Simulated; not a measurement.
What PBE and CCSD(T) cost for H2SeO2

H2SeO2 (SMILES O[Se]O) has 5 atoms, and is taken here as neutral and with spin multiplicity 1. A run at the CCSD(T)/def2-TZVPP level (138 basis functions) finished in 29 s, on 2 threads of an Arm Neoverse V2.

Neighbour distances: Se–O 1.78 Å, O–H 0.96 Å. Single points, computed with an electronic-structure code. Settings: def2-TZVPP (138 functions). Each one ran with 2 threads of an Arm Neoverse V2.

Method     Energy (hartree)  Correlation energy (hartree)  HOMO–LUMO gap (eV)  Wall time  Notes
PBE-D4     −2552.74112       –                             –                   1.2 s
r²SCAN-D4  −2553.16308       –                             –                   3.0 s
B3LYP-D4   −2553.28858       –                             –                   1.9 s
PBE0-D4    −2552.80544       –                             5.77                1.8 s
ωB97M-V    −2553.06934       –                             –                   6.0 s
CCSD(T)    −2551.55946       −0.79563                      –                   29 s       11 frozen orbitals

With matching settings and hardware, r²SCAN-D4 took about 2.5 times as long as PBE-D4, ωB97M-V about 5.0 times and CCSD(T) about 24 times.

The CCSD(T) run was launched with:
    dft run in.yaml --threads 2 --pin off --events-out ev --progress --plain --max-ram 4352MiB

Times are wall-clock times, each measured once on a shared host, where other jobs can slow it. The program was a development build of December 2026, and later builds may differ in speed. Unless noted, its times include a search for a lower state from other starts. Results belong to these settings; their convergence is not shown here.
